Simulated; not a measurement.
# Timings for CH4FMgN: r²SCAN and PBE0

CH4FMgN (SMILES C[NH][Mg][F]) has 8 atoms, and is taken here as neutral and with spin multiplicity 3, which need not be its ground state. A run at the PBE0/def2-TZVPD level (185 basis functions) needed 11 s, on 1 thread of an AMD EPYC (Zen 3). Every run below took under a minute.

Neighbour distances include: Mg–F 1.76 Å, Mg–N 1.89 Å, C–N 1.44 Å, N–H 1.02 Å. Single point, run with an electronic-structure code. Settings: def2-TZVPD (185 functions); unrestricted. PBE0 took 11 s on 1 thread of an AMD EPYC (Zen 3). Result: energy −394.90445 hartree.

Another geometry was used too. Neighbour distances include: Mg–F 1.72 Å, Mg–N 1.93 Å, C–N 1.45 Å, N–H 1.02 Å. Single point, computed with an electronic-structure code. Settings: def2-SVP (80 functions); unrestricted; no search from other starts. r²SCAN-D4 took 9.9 s on 1 thread of an AMD EPYC (Zen 3). Result: energy −394.80213 hartree.

The PBE0/def2-TZVPD run was launched with `dft run input.yaml --threads 1 --pin off --max-ram 2610MiB --events-out events.jsonl --progress --plain --runs-dir runs`.

Each time is the wall time of a single run on a shared host, where other jobs can slow it. The program was a development build of December 2026, and later builds may differ in speed. Unless noted, its times include a search for a lower state from other starts. Results belong to these settings; their convergence is not shown here.
